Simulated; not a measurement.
# CH4NSi at 6 levels of theory: results, times and hardware

CH4NSi (SMILES C[Si+]=N) has 7 atoms, and is taken here with a charge of +1 and with spin multiplicity 1. A run at the CCSD(T)/def2-TZVPP level (160 basis functions) took 14 s, on 2 threads of an Intel Xeon Platinum 8259CL (Cascade Lake).

Neighbour distances: Si–N 1.50 Å, Si–C 1.82 Å, N–H 1.00 Å, C–H 1.09 Å. Single points, computed with an electronic-structure code. Settings: def2-TZVPP (160 functions). Hardware for each run: 2 threads of an Intel Xeon Platinum 8259CL (Cascade Lake).

| Method | Energy (hartree) | Correlation energy (hartree) | HOMO–LUMO gap (eV) | Wall time | Notes |
| --- | --- | --- | --- | --- | --- |
| PBE-D4 | −384.20825 | – | – | 1.6 s |  |
| r²SCAN-D4 | −384.38956 | – | – | 2.2 s |  |
| B3LYP-D4 | −384.50142 | – | – | 2.3 s |  |
| PBE0-D4 | −384.23634 | – | 6.57 | 1.7 s |  |
| ωB97M-V | −384.41069 | – | – | 4.5 s |  |
| CCSD(T) | −383.83130 | −0.52098 | – | 14 s | 7 frozen orbitals |

With matching settings and hardware, r²SCAN-D4 took about 1.4 times as long as PBE-D4, ωB97M-V about 2.9 times and CCSD(T) about 8.7 times.

The CCSD(T) run was launched with `dft run in.yaml --threads 2 --pin off --events-out ev --progress --plain --max-ram 4352MiB`.

Each time is the wall time of a single run on a host shared with other jobs, which makes it rough. The times of the program are those of a development build of December 2026. Unless noted, its times include a search for a lower state from other starts. The results hold for the settings shown, and need not be converged.
